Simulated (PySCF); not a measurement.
# What B97-2 and B3LYP cost for CH12OSi4

CH12OSi4 (SMILES O[SiH2][SiH2]C[SiH2][SiH3]) has 18 atoms, and is taken here as neutral and with spin multiplicity 1. A run at the B3LYP/def2-SVP level (160 basis functions) took 31 s in PySCF, on 1 thread of an Intel Xeon at 2.5 GHz. Every run below took under five minutes.

Neighbour distances include: Si–Si 2.30 to 2.31 Å, Si–O 1.63 Å, Si–C 1.91 Å, Si–H 1.47 to 1.48 Å. NMR calculation, run with PySCF 2.14.0 (with in-house routines). Settings: pcSseg-1 (190 functions); density fitting; continuum solvent, dimethylsulfoxide. B97-2 took 76 s on 1 thread of an Intel Xeon at 2.5 GHz. Result: mean C shielding 200.2 ppm, mean H shielding 28.57 ppm, HOMO–LUMO gap 7.56 eV.

The geometry is the same as above. Single point, run with PySCF 2.14.0 (with in-house routines). Settings: def2-SVP (160 functions); density fitting; continuum solvent, dimethylsulfoxide. B3LYP took 31 s on 1 thread of an Intel Xeon at 2.5 GHz. Result: energy −1278.17725 hartree, HOMO–LUMO gap 7.49 eV, dipole 1.41 D.

Times are wall-clock times, each measured once on a host shared with other jobs, which makes it rough. Results belong to these settings; their convergence is not shown here.
